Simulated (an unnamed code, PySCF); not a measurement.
# How long does PBE0-DH take for AlF4?

AlF4 has 5 atoms, and is taken here with a charge of −2 and with spin multiplicity 2. A run at the PBE0-DH/def2-SVPD level (116 basis functions) took 9.0 s in the unnamed code, on 4 threads of an Arm Neoverse V2.

Neighbour distances: Al–F 1.71 Å. Single point, computed with PySCF 2.14.0 (with in-house routines). Settings: ma-def2-SVP (94 functions); unrestricted; density fitting; BP86-D3(BJ). Result: energy −641.72586 hartree.

The highest filled level lies above zero in at least one run, where the extra charge is then held only by the finite basis.

Neighbour distances: Al–F 1.71 Å. Single point with forces, computed with the unnamed code. Settings: def2-SVPD (116 functions); unrestricted; no search from other starts. PBE0-DH (9 frozen orbitals) took 9.0 s on 4 threads of an Arm Neoverse V2. Result: energy −641.12838 hartree.

The PBE0-DH/def2-SVPD run was launched with `dft run in.yaml --threads 4 --pin off --events-out ev --progress --plain --max-ram 3916MiB`.

Each time is the wall time of a single run on a shared host, where other jobs can slow it. The unnamed code was a development build of December 2026, and later builds may differ in speed. Results belong to these settings; their convergence is not shown here.
